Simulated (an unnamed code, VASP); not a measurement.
# What r²SCAN cost for W3Se2S4

The system is a crystal of composition W3Se2S4. A relaxation of cell and atoms at the r²SCAN+rVV10 level (9 atoms, 8×4×4 k mesh) took 3.2 min in the unnamed code, on 4 threads of an Arm Neoverse V1.

Starting cell: 9 atoms, space group Amm2, edges of 3.113, 8.539 and 8.539 Å, angles of 137.2°, 90° and 90°, 17.15 Å³ per atom. Relaxation of cell and atoms, run with the unnamed code. Settings: plane waves to 500 eV with PAW; an 8×4×4 k mesh; no spin polarisation. r²SCAN+rVV10 took 3.2 min on 4 threads of an Arm Neoverse V1. Result: relaxed volume 17.84 Å³/atom, no gap.

The cell is the same as at the start above. Single point with forces and stress, run with VASP 6.6.1. Settings: plane waves to 500 eV with PAW (S, Se, W_sv); a 6×4×4 k mesh; no spin polarisation; PBEsol. Result: no gap, pressure 0.3 GPa, largest force 0.033 eV/Å.

The r²SCAN+rVV10 run was launched with `dft run input.yaml --threads 4 --pin off --max-ram 4608MiB --backend cpu --events-out ev --progress --plain --runs-dir out`.

Times are wall-clock times, each measured once on a shared host, where other jobs can slow it. The unnamed code was a development build of December 2026, and later builds may differ in speed. Results belong to these settings; their convergence is not shown here.
